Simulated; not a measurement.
# How long does PBE0 take for C12H10BrI?

C12H10BrI has 24 atoms, and is taken here as neutral and with spin multiplicity 3, which need not be its ground state. A run at the PBE0-D4/def2-SVP level (276 basis functions) finished in 37 s, on 4 threads of an Arm Neoverse V1. Every run below took under a minute.

Neighbour distances: I–Br 3.00 Å, C–I 2.24 Å, C–C 1.39 to 1.41 Å, C–H 1.10 Å. Single points, run with an electronic-structure code. Settings: def2-SVP (276 functions); unrestricted; no search from other starts; core potential. Hardware for each run: 4 threads of an Arm Neoverse V1.

| Method | Energy (hartree) | Wall time | Notes |
| --- | --- | --- | --- |
| PBE-D4 | −3333.41066 | 14 s | started from an earlier run |
| PBE0-D4 | −3333.55832 | 37 s |  |

No cost ratio is given, since the runs differ in settings.

The PBE0-D4 run was launched with `dft run in.yaml --threads 4 --pin off --events-out ev --progress --plain --max-ram 6963MiB`.

Times are wall-clock times, each measured once on a shared host, where other jobs can slow it. The program was a development build of December 2026, and later builds may differ in speed. Results belong to these settings; their convergence is not shown here.
